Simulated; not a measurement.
# How long does full CI take for MgSe?

MgSe has 2 atoms, and is taken here with a charge of −1 and with spin multiplicity 6, which need not be its ground state. A run at the full CI/STO-3G level (27 basis functions) finished in 1.7 s, on 1 thread of an Arm Neoverse N1.

Neighbour distances: Mg–Se 2.57 Å. Single points, computed with an electronic-structure code. Each one ran with 1 thread of an Arm Neoverse N1.

| Method | Basis | Energy (hartree) | Correlation energy (hartree) | Wall time | Notes |
| --- | --- | --- | --- | --- | --- |
| LDA | aug-cc-pVDZ (63 functions) | −2597.06083 | – | 15 s | unrestricted |
| PBE | aug-cc-pVDZ (63 functions) | −2600.96236 | – | 32 s | unrestricted |
| r²SCAN | aug-cc-pVDZ (63 functions) | −2601.41147 | – | 76 s | unrestricted; also forces |
| HF | aug-cc-pVDZ (63 functions) | −2599.32967 | – | 16 s | unrestricted |
| B3LYP | aug-cc-pVDZ (63 functions) | −2601.49512 | – | 46 s | unrestricted |
| PBE0 | aug-cc-pVDZ (63 functions) | −2601.06163 | – | 45 s | unrestricted; also forces |
| ωB97X-V | aug-cc-pVDZ (63 functions) | −2601.16995 | – | 87 s | unrestricted |
| B2PLYP | aug-cc-pVDZ (63 functions) | −2600.90200 | – | 54 s | 19 frozen orbitals; unrestricted |
| MP2 | aug-cc-pVDZ (63 functions) | −2599.44372 | −0.11853 | 37 s | 10 frozen orbitals; restricted open-shell |
| RPA@PBE | aug-cc-pVDZ (63 functions) | −2599.51953 | −0.20874 | 47 s | 19 frozen orbitals; unrestricted |
| CCSD(T) | aug-cc-pVDZ (63 functions) | −2599.44641 | −0.11674 | 97 s | 19 frozen orbitals; unrestricted; also forces |
| CCSDT(Q) | aug-cc-pVDZ (63 functions) | −2599.44741 | −0.11774 | 3.1 min | 19 frozen orbitals; unrestricted |
| full CI | STO-3G (27 functions) | −2569.76598 | – | 1.7 s | 19 frozen orbitals; restricted open-shell; also forces |

No ratio to PBE/aug-cc-pVDZ is drawn for the higher levels, because of different settings or searches for a lower state. The highest filled level lies above zero in at least one run, where the extra charge is then held only by the finite basis. CCSDT(Q)/aug-cc-pVDZ lies 1.00 millihartree below CCSD(T)/aug-cc-pVDZ.

The full CI/STO-3G run was launched with `dft run in.yaml --threads 1 --pin off --events-out ev --progress --plain --max-ram 2393MiB`.

Times are wall-clock times, each measured once on a host shared with other jobs, which makes it rough. The times of the program are those of a development build of December 2026. Unless noted, its times include a search for a lower state from other starts. Results belong to these settings; their convergence is not shown here.
